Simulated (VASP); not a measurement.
# How long does r²SCAN take for MnAu3?

The system is a periodic cell of composition MnAu3. A run at the r²SCAN level (4 atoms, 2×2×2 shifted k mesh) finished in 2.0 min in VASP, with 1 MPI rank on an Intel Xeon. Every run below took under five minutes.

Cell: 4 atoms, space group P1, edges of 5.109, 4.974 and 5.179 Å, angles of 92.4°, 89.2° and 91.9°, 32.85 Å³ per atom. Single points with forces, stress and populations, computed with VASP 6.6.1. Settings: a 2×2×2 shifted k mesh; spin-polarised.
- PBE (plane waves to 500 eV with PAW (Au, Mn_pv)): 88 s with 1 MPI rank on an Intel Xeon Platinum 8481C (Sapphire Rapids); no gap, pressure 1.8 GPa, largest force 3.131 eV/Å, net moment 4.16 μB
- r²SCAN (plane waves to 550 eV with PAW (Au, Mn_pv)): 2.0 min with 1 MPI rank on an Intel Xeon; no gap, pressure 1.2 GPa, largest force 3.248 eV/Å, net moment 4.15 μB

No cost ratio is given, since the runs differ in hardware and settings. The forces show that the atoms are well away from equilibrium. The time of r²SCAN includes a first step with PBE, which took 35 s.

Each step of the r²SCAN run was launched with `mpirun -np 1 vasp_std > vasp.out`.

Times are wall-clock times, each measured once on a host shared with other jobs, which makes it rough. The 2×2×2 mesh is coarse, and a denser one would cost more. Results belong to these settings; their convergence is not shown here.
